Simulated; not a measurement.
# CSi6: results and run times by method

CSi6 has 7 atoms, and is taken here with a charge of −1 and with spin multiplicity 2. A run at the CCSD(T)/def2-SVPD level (164 basis functions) finished in 80 s, on 4 threads of an Arm Neoverse V1, building on an earlier run. Every run below took under five minutes.

Neighbour distances: Si–Si 2.37 to 2.64 Å, Si–C 1.84 to 2.19 Å. Single points, computed with an electronic-structure code. Settings: unrestricted; no search from other starts. Each run used 4 threads of an Arm Neoverse V1.

| Method | Basis | Energy (hartree) | Correlation energy (hartree) | Wall time | Notes |
| --- | --- | --- | --- | --- | --- |
| PBE-D4 | def2-TZVPD (295 functions) | −1774.23091 | – | 12 s | started from an earlier run; also forces |
| revPBE-D4 | def2-TZVPD (295 functions) | −1774.81101 | – | 11 s | started from an earlier run |
| r²SCAN-D4 | def2-TZVPD (295 functions) | −1774.93680 | – | 29 s | started from an earlier run |
| HF | STO-3G (59 functions) | −1750.62473 | – | 0.75 s |  |
| LC-ωPBE | def2-TZVPD (295 functions) | −1774.42731 | – | 37 s | started from an earlier run |
| PBE0-D4 | def2-TZVPD (295 functions) | −1774.36023 | – | 31 s | started from an earlier run |
| PBE-QIDH | def2-TZVPD (295 functions) | −1773.80396 | – | 31 s | 31 frozen orbitals; started from an earlier run |
| MP2 | def2-TZVPD (295 functions) | −1772.24595 | −0.85231 | 23 s | 31 frozen orbitals; started from an earlier run |
| CCSD(T) | def2-SVPD (164 functions) | −1771.57119 | −0.80854 | 80 s | 31 frozen orbitals; started from an earlier run |

No ratio to PBE-D4/def2-TZVPD is drawn for the higher levels, since the runs differ in settings. The highest filled level lies above zero in at least one run, where the extra charge is then held only by the finite basis.

The CCSD(T)/def2-SVPD run was launched with `dft run in.yaml --threads 4 --pin off --events-out ev --progress --plain --max-ram 4787MiB`.

Times are wall-clock times, each measured once on a host shared with other jobs, which makes it rough. The times of the program are those of a development build of December 2026. Results belong to these settings; their convergence is not shown here.
